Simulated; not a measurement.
# C12H10N2NbO2 at 4 levels of theory: results, times and hardware

C12H10N2NbO2 has 27 atoms, and is taken here with a charge of −1 and with spin multiplicity 1. A run at the PBE0-D4/def2-TZVP level (596 basis functions) finished in 8.0 s, on one NVIDIA H100 GPU and 2 threads of an AMD EPYC 7R13 (Zen 3). Every run below took under a minute.

Neighbour distances include: Nb–N 2.05 Å, Nb–C 2.39 to 2.48 Å, C–O 1.19 Å, C–N 1.21 Å. Single points, run with an electronic-structure code. Settings: core potential. Hardware for each run: one NVIDIA H100 GPU and 2 threads of an AMD EPYC 7R13 (Zen 3).

| Method | Basis | Energy (hartree) | HOMO–LUMO gap (eV) | Wall time | Notes |
| --- | --- | --- | --- | --- | --- |
| PBE-D4 | def2-TZVP (596 functions) | −779.89360 | 1.42 | 6.0 s | no search from other starts; density fitting; started from an earlier run |
| HF | def2-mTZVP (377 functions) | −775.53205 | – | 53 s | unrestricted; also forces |
| LC-ωPBE | def2-TZVP (596 functions) | −780.17983 | 7.07 | 8.5 s | no search from other starts; density fitting; started from an earlier run |
| PBE0-D4 | def2-TZVP (596 functions) | −779.87473 | 3.17 | 8.0 s | no search from other starts; density fitting |

No ratio to PBE-D4/def2-TZVP is drawn for LC-ωPBE/def2-TZVP or PBE0-D4/def2-TZVP, because of different settings or a start from an earlier run. The highest filled level lies above zero in at least one run, where the extra charge is then held only by the finite basis.

The PBE0-D4/def2-TZVP run was launched with `dft run in.yaml --threads 2 --pin off --events-out ev --progress --plain --max-ram 32768MiB --backend cuda --devices 0, --max-vram 18GiB`.

Each time is the wall time of a single run on a host shared with other jobs, which makes it rough. Other jobs may have used the GPU too. The times of the program are those of a development build of December 2026. Unless noted, its times include a search for a lower state from other starts. Results belong to these settings; their convergence is not shown here.
